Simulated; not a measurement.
AlN2H3S: results and run times by method

AlN2H3S (SMILES [NH2][Al]1[NH][S]1) has 7 atoms, and is taken here as neutral and with spin multiplicity 1. A run at the CCSD(T)/def2-TZVP level (154 basis functions) needed 17 s, on 2 threads of an Arm Neoverse V2. Every run below took under a minute.

Neighbour distances: Al–S 2.14 Å, N–S 1.96 Å, Al–N 1.77 to 1.82 Å, N–H 1.02 to 1.03 Å. Single points, computed with an electronic-structure code. Hardware for each run: 2 threads of an Arm Neoverse V2.

Method   Basis                       Energy (hartree)  Correlation energy (hartree)  HOMO–LUMO gap (eV)  Dipole (D)  Wall time  Notes
PBE0     def2-TZVPD (190 functions)  −751.65075        –                             4.48                4.36        3.9 s      also forces
CCSD(T)  def2-TZVP (154 functions)   −750.89841        −0.71647                      –                   –           17 s       12 frozen orbitals

No cost ratio is given, since the runs differ in settings.

Another geometry was used too. Neighbour distances: Al–S 2.16 Å, N–S 1.91 Å, Al–N 1.76 to 1.77 Å, N–H 1.01 Å. Single point, computed with an electronic-structure code. Settings: def2-SVP (79 functions); no search from other starts. r²SCAN-D4 took 1.1 s on 2 threads of an Arm Neoverse V2. Result: energy −751.55158 hartree.

The CCSD(T)/def2-TZVP run was launched with:
    dft run input.yaml --threads 2 --pin off --max-ram 4350MiB --events-out events.jsonl --progress --plain --runs-dir runs

Times are wall-clock times, each measured once on a shared host, where other jobs can slow it. The times of the program are those of a development build of December 2026. Unless noted, its times include a search for a lower state from other starts. The results hold for the settings shown, and need not be converged.
